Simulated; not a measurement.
# What HF and r²SCAN cost for AlH2SeOCl

AlH2SeOCl has 6 atoms, and is taken here as neutral and with spin multiplicity 3, which need not be its ground state. A run at the r²SCAN-D4/def2-SVP level (92 basis functions) needed 3.0 s, on 2 threads of an Intel Xeon 6975P-C (Granite Rapids). Every run below took under ten seconds.

Neighbour distances: Al–Cl 2.07 Å, Al–O 1.65 Å, Se–H 1.44 Å, O–H 0.95 Å. No bond of normal length joins AlHOCl and HSe, which come within 3.29 Å. Single points, computed with an electronic-structure code. Settings: unrestricted. Each run used 2 threads of an Intel Xeon 6975P-C (Granite Rapids).

| Method | Basis | Energy (hartree) | Wall time | Notes |
| --- | --- | --- | --- | --- |
| r²SCAN-D4 | def2-SVP (92 functions) | −3179.97678 | 3.0 s | no search from other starts |
| HF | STO-3G (43 functions) | −3142.15165 | 0.60 s |  |

No ratio is drawn from the two times, since the runs differ in settings.

The r²SCAN-D4/def2-SVP run was launched with `dft run input.yaml --threads 2 --pin off --max-ram 4350MiB --events-out events.jsonl --progress --plain --runs-dir runs`.

Times are wall-clock times, each measured once on a shared host, where other jobs can slow it. The times of the program are those of a development build of December 2026. Unless noted, its times include a search for a lower state from other starts. The results hold for the settings shown, and need not be converged.
